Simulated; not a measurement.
# What HF and r²SCAN cost for C4H3NO2S

C4H3NO2S (SMILES O=COc1cnsc1) has 11 atoms, and is taken here as neutral and with spin multiplicity 1. A run at the r²SCAN-D4/def2-SVP level (131 basis functions) needed 1.8 s, on 4 threads of an Arm Neoverse V1. Every run below took under ten seconds.

Neighbour distances include: N–S 1.63 Å, C–S 1.70 Å, C–O 1.19 to 1.38 Å, C–N 1.30 Å. Single points, computed with an electronic-structure code. Each run used 4 threads of an Arm Neoverse V1.

| Method | Basis | Energy (hartree) | Wall time | Notes |
| --- | --- | --- | --- | --- |
| r²SCAN-D4 | def2-SVP (131 functions) | −756.98792 | 1.8 s | no search from other starts |
| HF | STO-3G (47 functions) | −745.90625 | 0.20 s |  |

No cost ratio is given, since the runs differ in settings.

The r²SCAN-D4/def2-SVP run was launched with `dft run input.yaml --threads 4 --pin off --max-ram 7830MiB --events-out events.jsonl --progress --plain --runs-dir runs`.

Times are wall-clock times, each measured once on a shared host, where other jobs can slow it. The program was a development build of December 2026, and later builds may differ in speed. Unless noted, its times include a search for a lower state from other starts. The results hold for the settings shown, and need not be converged.
